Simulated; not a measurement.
# C8H21MoN3 at 3 levels of theory: results, times and hardware

C8H21MoN3 has 33 atoms, and is taken here as neutral and with spin multiplicity 3, which need not be its ground state. A run at the PBE0-D4/def2-SVP level (290 basis functions) took 2.3 min, on 4 threads of an Intel Xeon Platinum 8488C (Sapphire Rapids).

Neighbour distances include: Mo–N 1.98 Å, Mo–C 1.74 Å, C–N 1.45 Å, C–C 1.48 Å. Single points, run with an electronic-structure code. Settings: def2-SVP (290 functions); unrestricted; no search from other starts; core potential. Each run used 4 threads of an Intel Xeon Platinum 8488C (Sapphire Rapids).

| Method | Energy (hartree) | Wall time | Notes |
| --- | --- | --- | --- |
| PBE-D4 | −548.90723 | 29 s | started from an earlier run |
| r²SCAN-D4 | −549.22856 | 54 s | started from an earlier run |
| PBE0-D4 | −548.90128 | 2.3 min |  |

No ratio to PBE-D4 is drawn for r²SCAN-D4 or PBE0-D4, because of different settings or a start from an earlier run.

The PBE0-D4 run was launched with `dft run in.yaml --threads 4 --pin off --events-out ev --progress --plain --max-ram 6963MiB`.

Each time is the wall time of a single run on a shared host, where other jobs can slow it. The times of the program are those of a development build of December 2026. Results belong to these settings; their convergence is not shown here.
